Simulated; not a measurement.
# CNaSeSi: results and run times by method

CNaSeSi (SMILES [Se][C]1=[Si+][Na-]1) has 4 atoms, and is taken here as neutral and with spin multiplicity 2. A run at the r²SCAN-D4/def2-SVP level (79 basis functions) took 21 s, on 1 thread of an AMD EPYC (Zen 3). Every run below took under a minute.

Neighbour distances: C–Se 1.79 Å, Na–Si 2.76 Å, Si–C 1.75 Å, Na–C 2.49 Å. Single points, run with an electronic-structure code. Settings: unrestricted. Hardware for each run: 1 thread of an AMD EPYC (Zen 3).
- r²SCAN-D4 (def2-SVP, 79 functions; no search from other starts): 21 s; energy −2890.83055 hartree
- HF (STO-3G, 41 functions): 13 s; energy −2856.27779 hartree

No ratio is drawn from the two times, since the runs differ in settings. ⟨S²⟩ of the unrestricted determinant reaches 1.22, against 0.75 for a pure spin state. A busy host probably lengthened the run of HF/STO-3G.

The r²SCAN-D4/def2-SVP run was launched with `dft run input.yaml --threads 1 --pin off --max-ram 2610MiB --events-out events.jsonl --progress --plain --runs-dir runs`.

Times are wall-clock times, each measured once on a host shared with other jobs, which makes it rough. The program was a development build of December 2026, and later builds may differ in speed. Unless noted, its times include a search for a lower state from other starts. The results hold for the settings shown, and need not be converged.
